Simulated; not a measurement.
# What MP2 and CCSD(T) cost for C3H11BOSi

C3H11BOSi (SMILES CCB(C)O[SiH3]) has 17 atoms, and is taken here as neutral and with spin multiplicity 3, which need not be its ground state. A run at the CCSD(T)/def2-SVP level (143 basis functions) took 2.7 min, on 2 threads of an Intel Xeon Platinum 8259CL (Cascade Lake).

Neighbour distances include: Si–O 1.71 Å, B–O 1.40 Å, C–C 1.50 Å, B–C 1.64 to 1.79 Å. Single points, computed with an electronic-structure code. Settings: unrestricted. Hardware for each run: 2 threads of an Intel Xeon Platinum 8259CL (Cascade Lake).
- MP2 (def2-TZVPP, 351 functions; 10 frozen orbitals): 35 s; energy −509.50499 hartree, correlation energy −0.97697 hartree
- CCSD(T) (def2-SVP, 143 functions; 10 frozen orbitals): 2.7 min; energy −509.06947 hartree, correlation energy −0.89759 hartree

No ratio is drawn from the two times, since the runs differ in settings.

The CCSD(T)/def2-SVP run was launched with `dft run input.yaml --threads 2 --pin off --max-ram 5220MiB --events-out events.jsonl --progress --plain --runs-dir runs`.

Each time is the wall time of a single run on a host shared with other jobs, which makes it rough. The times of the program are those of a development build of December 2026. Unless noted, its times include a search for a lower state from other starts. Results belong to these settings; their convergence is not shown here.
